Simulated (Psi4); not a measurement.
# The cost of calculations on SnHSCl

SnHSCl has 4 atoms, and is taken here with a charge of +1 and with spin multiplicity 2. A run at the MP3/def2-SVP level (67 basis functions) finished in 9.3 s in Psi4, on 1 thread of an AMD EPYC 7R43 (Zen 3). Every run below took under five minutes.

Neighbour distances: Sn–Cl 2.38 Å, Sn–S 2.43 Å, S–H 1.34 Å. Single points, run with Psi4 1.11. Settings: unrestricted.

| Method | Basis | Energy (hartree) | Correlation energy (hartree) | Wall time | Hardware | Notes |
| --- | --- | --- | --- | --- | --- | --- |
| TPSS | def2-SVP (67 functions) | −1072.73190 | – | 71 s | 1 thread, Intel Xeon at 2.5 GHz (Skylake/Cascade Lake) | core potential |
| r²SCAN | def2-SVP (67 functions) | −1072.79303 | – | 70 s | 1 thread, Intel Xeon at 2.5 GHz (Skylake/Cascade Lake) | core potential; also forces |
| HF | 3-21G (59 functions) | −6849.47078 | – | 4.5 s | 1 thread, AMD EPYC 7R43 (Zen 3) | also forces |
| B3LYP | def2-SVP (67 functions) | −1072.87087 | – | 31 s | 1 thread, Intel Xeon at 2.5 GHz (Skylake/Cascade Lake) | core potential |
| PBE0 | def2-SVP (67 functions) | −1072.48039 | – | 30 s | 1 thread, Intel Xeon at 2.5 GHz (Skylake/Cascade Lake) | core potential |
| ωB97M-V | def2-SVP (67 functions) | −1072.67061 | – | 2.7 min | 1 thread, Intel Xeon at 2.5 GHz (Skylake/Cascade Lake) | core potential |
| B2PLYP | def2-SVP (67 functions) | −1072.20392 | – | 22 s | 1 thread, AMD EPYC 7R43 (Zen 3) | 14 frozen orbitals; core potential; density fitting for correlation |
| MP3 | def2-SVP (67 functions) | −1070.82212 | −0.36273 | 9.3 s | 1 thread, AMD EPYC 7R43 (Zen 3) | 14 frozen orbitals; core potential |

On like hardware and at like settings, ωB97M-V/def2-SVP took about 2.3 times as long as TPSS/def2-SVP. No ratio to TPSS/def2-SVP is drawn for B2PLYP/def2-SVP or MP3/def2-SVP, since the runs differ in hardware and settings.

The MP3/def2-SVP run was launched with `python run.py`.

Each time is the wall time of a single run on a host shared with other jobs, which makes it rough. Results belong to these settings; their convergence is not shown here.
